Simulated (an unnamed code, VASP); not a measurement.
# Timings for CdAl: PBE and r²SCAN

The system is a crystal of composition CdAl. A run at the r²SCAN level (2 atoms, 11×11×11 k mesh) finished in 72 s in VASP, with 1 MPI rank on an AMD EPYC (Zen 5).

Starting cell: 2 atoms, space group Fm-3m, edges of 3.823 Å, angles of 60°, 19.75 Å³ per atom. Relaxation of cell and atoms, computed with the unnamed code. Settings: plane waves to 420 eV with PAW; a 6×6×6 k mesh; no spin polarisation; PBE. Result: relaxed volume 22.94 Å³/atom, no gap.

Another cell: 2 atoms, space group Fm-3m, edges of 3.742 Å, angles of 60°, 18.52 Å³ per atom. Single point, run with VASP 6.6.1. Settings: plane waves to 550 eV with PAW (Al, Cd); an 11×11×11 k mesh; no spin polarisation. r²SCAN took 72 s with 1 MPI rank on an AMD EPYC (Zen 5). Result: no gap, pressure 15.4 GPa.

The time of r²SCAN includes a first step with PBE, which took 18 s.

Each step of the r²SCAN run was launched with `mpirun -np 1 vasp_std > vasp.out`.

Times are wall-clock times, each measured once on a host shared with other jobs, which makes it rough. The unnamed code was a development build of December 2026. Results belong to these settings; their convergence is not shown here.
